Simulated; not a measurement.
# How long does CCSD(T) take for AlSi2SbH?

AlSi2SbH (SMILES [Al+]1[SiH]=[Si]=[Sb]1) has 5 atoms, and is taken here with a charge of +1 and with spin multiplicity 1. A run at the CCSD(T)/def2-SVP level (85 basis functions) finished in 5.4 s, on 1 thread of an Intel Xeon 6975P-C (Granite Rapids). Every run below took under ten seconds.

Neighbour distances include: Si–Sb 2.51 Å, Al–Sb 2.64 Å, Si–Si 2.31 Å, Al–Si 2.41 Å. Single points, run with an electronic-structure code. Settings: core potential. Hardware for each run: 1 thread of an Intel Xeon 6975P-C (Granite Rapids).

| Method | Basis | Energy (hartree) | Correlation energy (hartree) | Wall time | Notes |
| --- | --- | --- | --- | --- | --- |
| MP2 | def2-TZVPP (190 functions) | −1059.97759 | −0.62919 | 7.2 s | 19 frozen orbitals |
| CCSD(T) | def2-SVP (85 functions) | −1059.45645 | −0.40449 | 5.4 s | 19 frozen orbitals |

No ratio is drawn from the two times, since the runs differ in settings.

The CCSD(T)/def2-SVP run was launched with `dft run input.yaml --threads 1 --pin off --max-ram 2610MiB --events-out events.jsonl --progress --plain --runs-dir runs`.

Each time is the wall time of a single run on a shared host, where other jobs can slow it. The program was a development build of December 2026, and later builds may differ in speed. Unless noted, its times include a search for a lower state from other starts. Results belong to these settings; their convergence is not shown here.
